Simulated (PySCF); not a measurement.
# What PBE0 and B3LYP cost for C3H4FO2

C3H4FO2 (SMILES O=C(O)CC=[F+]) has 10 atoms, and is taken here with a charge of +1 and with spin multiplicity 1. A run at the B3LYP-D3(BJ)/def2-TZVP level (210 basis functions) took 18 s in PySCF, on 1 thread of an Intel Xeon at 2.7 GHz. Every run below took under a minute.

Neighbour distances include: C–F 1.25 Å, C–O 1.18 to 1.32 Å, C–C 1.43 to 1.59 Å, O–H 0.98 Å. TDDFT calculation with polarisability, run with PySCF 2.14.0 (with in-house routines). Settings: def2-SVPD (161 functions); density fitting. PBE0 (6 singlets) took 23 s on 1 thread of an Intel Xeon at 2.7 GHz. Result: lowest singlet excitation 4.13 eV, HOMO–LUMO gap 4.64 eV.

The geometry is the same as above. Single point, computed with PySCF 2.14.0 (with in-house routines). Settings: def2-TZVP (210 functions); density fitting. B3LYP-D3(BJ) took 18 s on 1 thread of an Intel Xeon at 2.7 GHz. Result: energy −366.84355 hartree, HOMO–LUMO gap 4.20 eV.

Each time is the wall time of a single run on a host shared with other jobs, which makes it rough. The results hold for the settings shown, and need not be converged.
